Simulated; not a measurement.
# Timings for Cs4H4: PBE, CCSD(T) and more

Cs4H4 has 8 atoms, and is taken here with a charge of +1 and with spin multiplicity 2. A run at the CCSD(T)/def2-TZVP level (140 basis functions) needed 3.5 min, on 4 threads of an Arm Neoverse V1, building on an earlier run.

Neighbour distances: Cs–Cs 3.95 to 5.54 Å, Cs–H 2.68 to 3.23 Å. Single points, computed with an electronic-structure code. Settings: def2-TZVP (140 functions); unrestricted; no search from other starts; core potential; started from an earlier run. Each one ran with 4 threads of an Arm Neoverse V1.
- PBE-D4: 6.5 s; energy −82.79693 hartree
- r²SCAN-D4: 16 s; energy −82.81360 hartree
- PBE0-D4: 8.0 s; energy −82.75986 hartree
- CCSD(T) (no frozen orbitals): 3.5 min; energy −82.01754 hartree, correlation energy −0.51540 hartree

No ratio to PBE-D4 is drawn for r²SCAN-D4, PBE0-D4 or CCSD(T), because of different settings or a start from an earlier run.

The CCSD(T) run was launched with `dft run in.yaml --threads 4 --pin off --events-out ev --progress --plain --max-ram 3916MiB`.

Each time is the wall time of a single run on a shared host, where other jobs can slow it. The program was a development build of December 2026, and later builds may differ in speed. The results hold for the settings shown, and need not be converged.
